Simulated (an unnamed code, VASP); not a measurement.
# What PBE and HSE06 cost for HoCl3

The system is a crystal of composition HoCl3. A run at the HSE06 level (8 atoms, 3×3×4 k mesh) needed 33 min in VASP, with 4 MPI ranks on an Intel Xeon Platinum 8375C (Ice Lake).

Cell: 8 atoms, space group P-31m, edges of 6.936, 6.936 and 6.979 Å, angles of 90°, 90° and 120°, 36.34 Å³ per atom. Single point with forces, stress and fields on a grid, computed with VASP 6.6.1. Settings: plane waves to 400 eV with PAW (Cl, Ho_3); a 3×3×4 k mesh; no spin polarisation. HSE06 took 33 min with 4 MPI ranks on an Intel Xeon Platinum 8375C (Ice Lake). Result: gap 6.60 eV, pressure −0.7 GPa, largest force 0.149 eV/Å.

The time of HSE06 includes a first step with PBE, which took 31 s.

The starting cell is the same as above. Relaxation of cell and atoms, computed with the unnamed code. Settings: plane waves to 690 eV with PAW (another set); a 6×6×4 k mesh; no spin polarisation; PBE. Result: relaxed volume 36.43 Å³/atom, gap 5.26 eV.

Each step of the HSE06 run was launched with `mpirun -np 4 vasp_std > vasp.out`.

Each time is the wall time of a single run on a shared host, where other jobs can slow it. Gaps are read on the k mesh, which can miss the band edges. Results belong to these settings; their convergence is not shown here.
